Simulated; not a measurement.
# C2H4CuFSi: results and run times by method

C2H4CuFSi (SMILES C[C]([Cu])=[SiH]F) has 9 atoms, and is taken here as neutral and with spin multiplicity 1. A run at the r²SCAN-D4/def2-SVP level (111 basis functions) took 1.6 s, on 2 threads of an Intel Xeon 6975P-C (Granite Rapids). Every run below took under ten seconds.

Neighbour distances include: Cu–C 1.96 Å, Si–F 1.63 Å, Si–C 1.75 Å, C–C 1.54 Å. Single points, run with an electronic-structure code. Each one ran with 2 threads of an Intel Xeon 6975P-C (Granite Rapids).

| Method | Basis | Energy (hartree) | HOMO–LUMO gap (eV) | Wall time | Notes |
| --- | --- | --- | --- | --- | --- |
| r²SCAN-D4 | def2-SVP (111 functions) | −2107.83987 | 1.80 | 1.6 s | no search from other starts |
| HF | STO-3G (46 functions) | −2081.01917 | – | 2.5 s |  |

No cost ratio is given, since the runs differ in settings.

The r²SCAN-D4/def2-SVP run was launched with `dft run input.yaml --threads 2 --pin off --max-ram 4350MiB --events-out events.jsonl --progress --plain --runs-dir runs`.

Times are wall-clock times, each measured once on a host shared with other jobs, which makes it rough. The program was a development build of December 2026, and later builds may differ in speed. Unless noted, its times include a search for a lower state from other starts. The results hold for the settings shown, and need not be converged.
